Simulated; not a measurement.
Al16C: results and run times by method

The system is a supercell of composition Al16C. A run at the r²SCAN level (17 atoms, 3×3×3 k mesh) finished in 2.2 s, on 8 threads of an Intel Xeon 6975P-C (Granite Rapids). Every run below took under ten seconds.

Cell: 17 atoms, edges of 6.996 Å, angles of 109.5°, 15.50 Å³ per atom. Single points with forces, run with an electronic-structure code. Settings: no spin polarisation. Hardware for each run: 8 threads of an Intel Xeon 6975P-C (Granite Rapids).

Method  Basis                         k mesh  Gap (eV)  Largest force (eV/Å)  Wall time
PBE     PAW (an earlier set), 420 eV  6×6×6   none      0.220                 6.8 s
r²SCAN  PAW (an earlier set), 500 eV  3×3×3   none      0.115                 2.2 s

No ratio is drawn from the two times, since the runs differ in settings.

The r²SCAN run was launched with:
    dft run input.yaml --threads 8 --pin off --max-ram 19783MiB --backend cpu --events-out ev --progress --plain --runs-dir out

Each time is the wall time of a single run on a shared host, where other jobs can slow it. The times of the program are those of a development build of December 2026. Results belong to these settings; their convergence is not shown here.
